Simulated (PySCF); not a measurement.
# What ωB97X-D and PBE0 cost for C4H4F2N2O2

C4H4F2N2O2 (SMILES OCc1nc(C(F)F)no1) has 14 atoms, and is taken here as neutral and with spin multiplicity 1. A TDDFT calculation at the PBE0/def2-SVPD level (244 basis functions) took 53 s in PySCF, on 1 thread of an Arm Neoverse V1. Every run below took under a minute.

Neighbour distances include: C–F 1.35 Å, N–O 1.35 Å, C–O 1.34 to 1.39 Å, C–N 1.30 to 1.36 Å. TDDFT calculations with polarisability, computed with PySCF 2.14.0 (with in-house routines). Settings: def2-SVPD (244 functions); density fitting.

| Method | Lowest singlet excitation (eV) | HOMO–LUMO gap (eV) | Wall time | Hardware | Notes |
| --- | --- | --- | --- | --- | --- |
| PBE0 | 6.01 | 7.28 | 53 s | 1 thread, Arm Neoverse V1 | 6 singlets and 2 triplets |
| ωB97X-D | 6.21 | 11.03 | 43 s | 1 thread, Arm Neoverse V2 | 3 singlets and 5 triplets |

No ratio is drawn from the two times, since the runs differ in hardware and settings.

Each time is the wall time of a single run on a host shared with other jobs, which makes it rough. The results hold for the settings shown, and need not be converged.
